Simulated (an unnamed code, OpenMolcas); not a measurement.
# AuCl2 at 14 levels of theory: results, times and hardware

AuCl2 has 3 atoms, and is taken here with a charge of −1 and with spin multiplicity 1. A run at the CCSD(T)/def2-TZVPPD level (161 basis functions) finished in 12 s in the unnamed code, on 4 threads of an Arm Neoverse V2, building on an earlier run.

Neighbour distances: Au–Cl 2.32 Å. Single points, run with the unnamed code. Settings: no search from other starts; core potential; started from an earlier run. Each one ran with 4 threads of an Arm Neoverse V2.

| Method | Basis | Energy (hartree) | Correlation energy (hartree) | HOMO–LUMO gap (eV) | Wall time | Notes |
| --- | --- | --- | --- | --- | --- | --- |
| PBE-D4 | def2-TZVPD (135 functions) | −1056.03294 | – | 4.05 | 0.95 s |  |
| r²SCAN-D4 | def2-TZVPD (135 functions) | −1056.36268 | – | 4.60 | 2.3 s |  |
| HF | def2-TZVPD (135 functions) | −1053.99308 | – | 10.78 | 0.70 s |  |
| B3LYP-D4 | def2-TZVPD (135 functions) | −1056.44895 | – | 5.64 | 1.3 s |  |
| r²SCAN0-D4 | def2-TZVPD (135 functions) | −1056.29423 | – | 6.55 | 2.7 s |  |
| ωB97M-V | def2-TZVPD (135 functions) | −1056.23171 | – | 9.21 | 3.8 s |  |
| PBE-QIDH | def2-TZVPD (135 functions) | −1055.70138 | – | – | 2.4 s | 10 frozen orbitals |
| MP2 | def2-TZVPD (135 functions) | −1054.82323 | −0.83015 | – | 0.80 s | 10 frozen orbitals |
| RPA@PBE | def2-TZVPD (135 functions) | −1055.13502 | −1.19089 | – | 1.8 s | 10 frozen orbitals |
| CCSD(T) | def2-TZVPPD (161 functions) | −1055.04462 | −1.05046 | – | 12 s | 10 frozen orbitals |

No ratio to PBE-D4/def2-TZVPD is drawn for the higher levels, because of different settings or a start from an earlier run.

Another geometry was used too. Neighbour distances: Au–Cl 2.27 Å. Single points, run with OpenMolcas 26.06. Settings: core potential. Hardware for each run: 1 thread of an Intel Xeon Platinum 8488C (Sapphire Rapids).

| Method | Basis | Energy (hartree) | Correlation energy (hartree) | HOMO–LUMO gap (eV) | Notes |
| --- | --- | --- | --- | --- | --- |
| BP86 | def2-SVPD (89 functions) | −1056.28313 | – | 4.31 | also forces |
| TPSS | def2-TZVP (114 functions) | −1056.36803 | – | 4.70 | also forces |
| HF | def2-SVP (68 functions) | −1053.65292 | – | 12.67 | also forces |
| PBE0 | def2-SVP (68 functions) | −1055.71271 | – | 6.83 | also forces |
| CCSD | def2-SVP (68 functions) | −1054.28325 | −0.63032 | – | 10 frozen orbitals |

The CCSD(T)/def2-TZVPPD run was launched with `dft run in.yaml --threads 4 --pin off --events-out ev --progress --plain --max-ram 3916MiB`.

Times are wall-clock times, each measured once on a host shared with other jobs, which makes it rough. The unnamed code was a development build of December 2026, and later builds may differ in speed. Results belong to these settings; their convergence is not shown here.
